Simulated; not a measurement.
# Ti2O4 at 8 levels of theory: results, times and hardware

Ti2O4 has 6 atoms, and is taken here with a charge of −1 and with spin multiplicity 2. A run at the RPA@PBE/def2-TZVPD level (256 basis functions) needed 18 s, on 4 threads of an Arm Neoverse V2, building on an earlier run.

Neighbour distances: Ti–Ti 2.70 Å, Ti–O 1.67 to 1.87 Å. Single points, run with an electronic-structure code. Settings: def2-TZVPD (256 functions); unrestricted; no search from other starts; started from an earlier run.

| Method | Energy (hartree) | Correlation energy (hartree) | Wall time | Hardware | Notes |
| --- | --- | --- | --- | --- | --- |
| PBE-D4 | −1999.60585 | – | 8.5 s | 4 threads, Arm Neoverse V2 |  |
| B97M-V | −1999.78178 | – | 34 s | 4 threads, Arm Neoverse V2 |  |
| r²SCAN-D4 | −2000.12308 | – | 19 s | 4 threads, Arm Neoverse V1 |  |
| HF | −1996.61760 | – | 25 s | 4 threads, Arm Neoverse V1 |  |
| PBE0-D4 | −1999.56124 | – | 19 s | 4 threads, Arm Neoverse V2 |  |
| PBE-QIDH | −1999.25250 | – | 26 s | 4 threads, Arm Neoverse V2 | 14 frozen orbitals |
| MP2 | −1998.39156 | −1.77394 | 16 s | 4 threads, Arm Neoverse V2 | 14 frozen orbitals |
| RPA@PBE | −1999.05958 | −2.64661 | 18 s | 4 threads, Arm Neoverse V2 | 14 frozen orbitals |

No ratio to PBE-D4 is drawn for the higher levels, because of different hardware or a start from an earlier run. The highest filled level lies above zero in at least one run, where the extra charge is then held only by the finite basis.

The RPA@PBE run was launched with `dft run in.yaml --threads 4 --pin off --events-out ev --progress --plain --max-ram 4787MiB`.

Times are wall-clock times, each measured once on a shared host, where other jobs can slow it. The program was a development build of December 2026, and later builds may differ in speed. The results hold for the settings shown, and need not be converged.
